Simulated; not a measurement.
# Timings for CH5Cl: PBE and B3LYP

CH5Cl has 7 atoms, and is taken here as neutral and with spin multiplicity 1. A geometry optimisation at the B3LYP/def2-SVP level (57 basis functions) finished in 8.6 s, on 1 thread of an Intel Xeon 6975P-C (Granite Rapids).

Neighbour distances at the start: C–Cl 1.78 Å, C–H 1.09 Å. No bond of normal length joins H, H and CH3Cl, which come within 0.78 Å. Geometry optimisations, run with an electronic-structure code. Settings: def2-SVP (57 functions).

| Method | Energy (hartree) | Dipole (D) | Wall time | Hardware | Notes |
| --- | --- | --- | --- | --- | --- |
| PBE-D4 | −500.84332 | 1.80 | 2.0 s | 2 threads, Arm Neoverse V1 |  |
| B3LYP | −501.12053 | 1.85 | 8.6 s | 1 thread, Intel Xeon 6975P-C (Granite Rapids) | no search from other starts |

No cost ratio is given, since the runs differ in hardware and settings.

The B3LYP run was launched with `dft run input.yaml --threads 1 --pin off --max-ram 2048MiB --backend cpu --events-out ev --progress --plain --runs-dir out`.

Times are wall-clock times, each measured once on a host shared with other jobs, which makes it rough. The program was a development build of December 2026, and later builds may differ in speed. Unless noted, its times include a search for a lower state from other starts. The results hold for the settings shown, and need not be converged.
